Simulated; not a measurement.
# ScHBr2 at 3 levels of theory: results, times and hardware

The system is a crystal of composition ScHBr2. A run at the HSE06 level (8 atoms, 6×6×1 k mesh) took 17 min, on 1 thread of an Intel Xeon Platinum 8259CL (Cascade Lake).

Cell: 8 atoms, space group P6_3/mmc, edges of 3.616, 3.616 and 15.875 Å, angles of 90°, 90° and 120°, 22.47 Å³ per atom. Single points with forces and stress, computed with an electronic-structure code. Settings: no spin polarisation. Hardware for each run: 1 thread of an Intel Xeon Platinum 8259CL (Cascade Lake).
- PBE (plane waves to 420 eV with PAW; 6×6×1 mesh): 3.5 s; gap 2.85 eV, pressure 0.0 GPa, largest force 0.001 eV/Å
- r²SCAN (plane waves to 500 eV with PAW; 6×6×2 mesh): 12 s; gap 3.20 eV, pressure −0.6 GPa, largest force 0.043 eV/Å
- HSE06 (plane waves to 420 eV with PAW; 6×6×1 mesh; also bands on a path, DOS, populations and fields on a grid): 17 min; gap 3.89 eV, pressure −0.9 GPa, largest force 0.126 eV/Å

No ratio to PBE is drawn for r²SCAN or HSE06, since the runs differ in settings. The gap is 1.04 eV wider with HSE06 than with PBE.

The HSE06 run was launched with `dft run input.yaml --threads 1 --pin off --max-ram 2560MiB --backend cpu --events-out ev --progress --plain --runs-dir out`.

Each time is the wall time of a single run on a host shared with other jobs, which makes it rough. The times of the program are those of a development build of December 2026. Gaps are read on the k mesh, which can miss the band edges. Results belong to these settings; their convergence is not shown here.
